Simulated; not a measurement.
What r²SCAN and CCSD(T) cost for C4H7NSeSi

C4H7NSeSi (SMILES Nc1ccc([SiH3])[se]1) has 14 atoms, and is taken here as neutral and with spin multiplicity 1. A run at the CCSD(T)/def2-SVP level (155 basis functions) took 3.8 min, on 2 threads of an AMD EPYC (Zen 3).

Neighbour distances include: C–Se 1.89 to 1.90 Å, Si–C 1.86 Å, C–N 1.38 Å, C–C 1.38 to 1.43 Å. Single points, computed with an electronic-structure code. Each one ran with 2 threads of an AMD EPYC (Zen 3).

Method   Basis                       Energy (hartree)  Correlation energy (hartree)  Wall time  Notes
MP2      def2-TZVPP (343 functions)  −2900.08095       −1.24773                      62 s       19 frozen orbitals
CCSD(T)  def2-SVP (155 functions)    −2899.31582       −1.11836                      3.8 min    19 frozen orbitals

No cost ratio is given, since the runs differ in settings.

Another geometry was used too. Neighbour distances include: C–Se 1.88 to 1.89 Å, Si–C 1.87 Å, C–N 1.38 Å, C–C 1.36 to 1.41 Å. Single point, computed with an electronic-structure code. Settings: def2-SVP (155 functions); no search from other starts. r²SCAN-D4 took 11 s on 2 threads of an AMD EPYC (Zen 3). Result: energy −2901.72603 hartree, HOMO–LUMO gap 3.87 eV.

The CCSD(T)/def2-SVP run was launched with:
    dft run input.yaml --threads 2 --pin off --max-ram 5220MiB --events-out events.jsonl --progress --plain --runs-dir runs

Each time is the wall time of a single run on a shared host, where other jobs can slow it. The program was a development build of December 2026, and later builds may differ in speed. Unless noted, its times include a search for a lower state from other starts. Results belong to these settings; their convergence is not shown here.
